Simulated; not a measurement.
Timings for CH2FLiOTe: HF and r²SCAN

CH2FLiOTe has 7 atoms, and is taken here as neutral and with spin multiplicity 1. A run at the r²SCAN-D4/def2-SVP level (87 basis functions) finished in 5.4 s, on 1 thread of an Intel Xeon at 2.5 GHz (Skylake/Cascade Lake). Every run below took under ten seconds.

Neighbour distances include: Te–O 2.19 Å, Li–Te 2.60 Å, C–F 1.54 Å, C–O 1.28 Å. Single points, run with an electronic-structure code. Each one ran with 1 thread of an Intel Xeon at 2.5 GHz (Skylake/Cascade Lake).

Method     Basis                    Energy (hartree)  Wall time  Notes
r²SCAN-D4  def2-SVP (87 functions)  −489.78515        5.4 s      no search from other starts; core potential
HF         STO-3G (49 functions)    −6764.98236       1.9 s

No ratio is drawn from the two times, since the runs differ in settings.

The r²SCAN-D4/def2-SVP run was launched with:
    dft run input.yaml --threads 1 --pin off --max-ram 2610MiB --events-out events.jsonl --progress --plain --runs-dir runs

Times are wall-clock times, each measured once on a shared host, where other jobs can slow it. The times of the program are those of a development build of December 2026. Unless noted, its times include a search for a lower state from other starts. The results hold for the settings shown, and need not be converged.
